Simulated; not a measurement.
Timings for B2H3O: PBE, CCSD(T) and more

B2H3O (SMILES [BH]BO) has 6 atoms, and is taken here as neutral and with spin multiplicity 2. A run at the CCSD(T)/def2-TZVPP level (135 basis functions) finished in 14 s, on 2 threads of an Intel Xeon 6975P-C (Granite Rapids). Every run below took under a minute.

Neighbour distances: B–O 1.36 Å, B–B 1.60 Å, O–H 0.96 Å, B–H 1.18 to 1.21 Å. Single points, computed with an electronic-structure code. Settings: def2-TZVPP (135 functions); unrestricted. Hardware for each run: 2 threads of an Intel Xeon 6975P-C (Granite Rapids).

Method     Energy (hartree)  Correlation energy (hartree)  Wall time  Notes
PBE-D4     −126.54921        –                             1.6 s
r²SCAN-D4  −126.64440        –                             1.9 s
B3LYP-D4   −126.73513        –                             1.6 s
PBE0-D4    −126.56238        –                             1.7 s
ωB97M-V    −126.66070        –                             4.4 s
CCSD(T)    −126.44336        −0.45684                      14 s       3 frozen orbitals

No ratio to PBE-D4 is drawn for the higher levels, because of different settings or searches for a lower state.

The CCSD(T) run was launched with:
    dft run in.yaml --threads 2 --pin off --events-out ev --progress --plain --max-ram 4352MiB

Each time is the wall time of a single run on a shared host, where other jobs can slow it. The times of the program are those of a development build of December 2026. Unless noted, its times include a search for a lower state from other starts. Results belong to these settings; their convergence is not shown here.
